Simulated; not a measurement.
# What PBEsol and HSE06 cost for HfB17O27

The system is a supercell of composition HfB17O27. A run at the HSE06 level (45 atoms, 1×1×1 shifted k mesh) finished in 32 s, on 8 threads of an AMD EPYC 9R45 (Zen 5), building on an earlier run. Every run below took under a minute.

Cell: 45 atoms, edges of 7.531, 7.531 and 8.366 Å, angles of 90°, 90° and 120°, 9.13 Å³ per atom. Single points with forces, computed with an electronic-structure code. Settings: a 1×1×1 shifted k mesh; spin-polarised; total moment held. Each one ran with 8 threads of an AMD EPYC 9R45 (Zen 5).

| Method | Basis | Gap (eV) | Largest force (eV/Å) | Net moment (μB) | Wall time | Notes |
| --- | --- | --- | --- | --- | --- | --- |
| PBEsol | PAW (an earlier set), 550 eV | 0.96 | 0.033 | 1.00 | 3.6 s |  |
| r²SCAN | PAW (an earlier set), 500 eV | 1.67 | 0.344 | 1.00 | 6.5 s |  |
| HSE06 | PAW (an earlier set), 420 eV | 2.43 | 0.564 | 1.00 | 32 s | started from an earlier run; also populations, field gradients and analysis of states |

No ratio to PBEsol is drawn for r²SCAN or HSE06, since the runs differ in settings.

The HSE06 run was launched with `dft run input.yaml --threads 8 --pin off --max-ram 19783MiB --backend cpu --events-out ev --progress --plain --runs-dir out`.

Each time is the wall time of a single run on a shared host, where other jobs can slow it. The program was a development build of December 2026, and later builds may differ in speed. With spin, its times can include a search for a lower state. Gaps lie between the cell's highest filled and lowest empty level on the k mesh. The 1×1×1 mesh is coarse, and a denser one would cost more. The results hold for the settings shown, and need not be converged.
